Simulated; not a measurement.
# C2H6O2Si: results and run times by method

C2H6O2Si (SMILES C=C(O)O[SiH3]) has 11 atoms, and is taken here as neutral and with spin multiplicity 1. A run at the CCSD(T)/def2-TZVPP level (250 basis functions) finished in 2.7 min, on 4 threads of an Arm Neoverse V1. Every run below took under five minutes.

Neighbour distances include: Si–O 1.67 Å, C–O 1.33 to 1.36 Å, C–C 1.33 Å, Si–H 1.48 Å. Single points, run with an electronic-structure code. Each one ran with 4 threads of an Arm Neoverse V1.

| Method | Basis | Energy (hartree) | Correlation energy (hartree) | HOMO–LUMO gap (eV) | Dipole (D) | Wall time | Notes |
| --- | --- | --- | --- | --- | --- | --- | --- |
| LDA | def2-TZVPP (250 functions) | −516.90147 | – | 4.53 | – | 1.3 s |  |
| revPBE-D4 | def2-TZVPP (250 functions) | −519.76553 | – | 4.61 | – | 2.1 s |  |
| B97M-V | def2-TZVPP (250 functions) | −519.75940 | – | 5.02 | – | 8.5 s |  |
| r²SCAN-D4 | def2-TZVPP (250 functions) | −519.73194 | – | 5.28 | 1.48 | 4.6 s | also forces |
| BHLYP-D4 | def2-TZVPP (250 functions) | −519.76587 | – | 8.55 | – | 2.8 s |  |
| HSE06-D4 | def2-TZVPP (250 functions) | −519.48466 | – | 5.88 | – | 3.0 s |  |
| PBE0-D4 | def2-TZVPP (250 functions) | −519.50311 | – | 6.66 | – | 2.7 s |  |
| B2PLYP | def2-TZVPP (250 functions) | −519.58880 | – | – | – | 5.0 s | 9 frozen orbitals |
| MP2 | def2-QZVPP (478 functions) | −519.01787 | −0.98538 | – | – | 31 s | 9 frozen orbitals |
| RPA@PBE | def2-TZVPP (250 functions) | −519.43693 | −1.48835 | – | – | 5.5 s | 9 frozen orbitals |
| CCSD(T) | def2-TZVPP (250 functions) | −519.00219 | −0.98964 | – | – | 2.7 min | 9 frozen orbitals |

At the same numerical settings on the same kind of machine, B2PLYP/def2-TZVPP took about 3.9 times as long as LDA/def2-TZVPP, RPA@PBE/def2-TZVPP about 4.2 times and CCSD(T)/def2-TZVPP about 120 times. No ratio to LDA/def2-TZVPP is drawn for r²SCAN-D4/def2-TZVPP or MP2/def2-QZVPP, since the runs differ in settings.

The CCSD(T)/def2-TZVPP run was launched with `dft run in.yaml --threads 4 --pin off --events-out ev --progress --plain --max-ram 10444MiB`.

Each time is the wall time of a single run on a shared host, where other jobs can slow it. The program was a development build of December 2026, and later builds may differ in speed. Unless noted, its times include a search for a lower state from other starts. The results hold for the settings shown, and need not be converged.
